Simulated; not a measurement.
# Timings for CH3AlIn: HF and r²SCAN

CH3AlIn (SMILES [CH2]1[AlH][In]1) has 6 atoms, and is taken here as neutral and with spin multiplicity 2. A run at the r²SCAN-D4/def2-SVP level (73 basis functions) took 4.5 s, on 1 thread of an Intel Xeon Platinum 8259CL (Cascade Lake).

Neighbour distances include: In–Al 2.89 Å, In–C 2.49 Å, Al–C 1.96 Å, Al–H 1.63 Å. Single points, computed with an electronic-structure code. Settings: unrestricted. Each run used 1 thread of an Intel Xeon Platinum 8259CL (Cascade Lake).

| Method | Basis | Energy (hartree) | Wall time | Notes |
| --- | --- | --- | --- | --- |
| r²SCAN-D4 | def2-SVP (73 functions) | −472.31381 | 4.5 s | no search from other starts; core potential |
| HF | STO-3G (44 functions) | −5960.87689 | 3.3 s |  |

No cost ratio is given, since the runs differ in settings.

The r²SCAN-D4/def2-SVP run was launched with `dft run input.yaml --threads 1 --pin off --max-ram 2610MiB --events-out events.jsonl --progress --plain --runs-dir runs`.

Times are wall-clock times, each measured once on a shared host, where other jobs can slow it. The program was a development build of December 2026, and later builds may differ in speed. Unless noted, its times include a search for a lower state from other starts. The results hold for the settings shown, and need not be converged.
